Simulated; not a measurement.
# What PBE and RPA@PBE cost for SnGe2

SnGe2 has 3 atoms, and is taken here as neutral and with spin multiplicity 3, which need not be its ground state. A run at the RPA@PBE/def2-TZVP level (146 basis functions) took 4.5 s, on 4 threads of an Arm Neoverse V1, building on an earlier run. Every run below took under a minute.

Neighbour distances: Sn–Ge 2.66 Å, Ge–Ge 2.38 Å. Single points, run with an electronic-structure code. Settings: def2-TZVP (146 functions); unrestricted; no search from other starts; core potential; started from an earlier run. Each run used 4 threads of an Arm Neoverse V1.

| Method | Energy (hartree) | Correlation energy (hartree) | Wall time | Notes |
| --- | --- | --- | --- | --- |
| PBE-D4 | −4367.69602 | – | 2.4 s |  |
| r²SCAN-D4 | −4368.37193 | – | 6.0 s |  |
| PBE0-D4 | −4367.79606 | – | 4.8 s |  |
| r²SCAN0-D4 | −4368.30157 | – | 9.0 s |  |
| ωB97X-V | −4367.87608 | – | 16 s |  |
| PBE-QIDH | −4366.92327 | – | 8.5 s | 22 frozen orbitals |
| MP2 | −4364.83766 | −0.75915 | 4.9 s | 22 frozen orbitals |
| RPA@PBE | −4365.10366 | −1.08468 | 4.5 s | 22 frozen orbitals |

No ratio to PBE-D4 is drawn for the higher levels, because of a start from an earlier run.

The RPA@PBE run was launched with `dft run in.yaml --threads 4 --pin off --events-out ev --progress --plain --max-ram 3916MiB`.

Times are wall-clock times, each measured once on a shared host, where other jobs can slow it. The program was a development build of December 2026, and later builds may differ in speed. Results belong to these settings; their convergence is not shown here.
